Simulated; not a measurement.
The cost of calculations on CH6FInOSi

CH6FInOSi has 11 atoms, and is taken here as neutral and with spin multiplicity 1. A run at the CCSD(T)/def2-SVP level (116 basis functions) finished in 9.9 s, on 2 threads of an Intel Xeon 6975P-C (Granite Rapids). Every run below took under a minute.

Neighbour distances include: In–Si 2.99 Å, In–O 2.08 Å, Si–F 1.70 Å, Si–O 1.62 Å. Single points, run with an electronic-structure code. Settings: core potential. Each one ran with 2 threads of an Intel Xeon 6975P-C (Granite Rapids).

Method   Basis                       Energy (hartree)  Correlation energy (hartree)  HOMO–LUMO gap (eV)  Dipole (D)  Wall time  Notes
PBE0     def2-SVPD (170 functions)   −695.92887        –                             6.66                0.75        4.2 s      also forces
MP2      def2-TZVPP (269 functions)  −695.12599        −1.07930                      –                   –           5.4 s      12 frozen orbitals
CCSD(T)  def2-SVP (116 functions)    −694.42723        −0.76702                      –                   –           9.9 s      12 frozen orbitals

No ratio to PBE0/def2-SVPD is drawn for MP2/def2-TZVPP or CCSD(T)/def2-SVP, since the runs differ in settings.

Another geometry was used too. Neighbour distances include: In–Si 2.94 Å, In–O 2.07 Å, Si–F 1.73 Å, Si–O 1.58 Å. Single point, computed with an electronic-structure code. Settings: def2-SVP (116 functions); no search from other starts; core potential. r²SCAN-D4 took 1.3 s on 2 threads of an Intel Xeon 6975P-C (Granite Rapids). Result: energy −696.19771 hartree, HOMO–LUMO gap 5.35 eV.

The CCSD(T)/def2-SVP run was launched with:
    dft run input.yaml --threads 2 --pin off --max-ram 4350MiB --events-out events.jsonl --progress --plain --runs-dir runs

Each time is the wall time of a single run on a host shared with other jobs, which makes it rough. The times of the program are those of a development build of December 2026. Unless noted, its times include a search for a lower state from other starts. The results hold for the settings shown, and need not be converged.
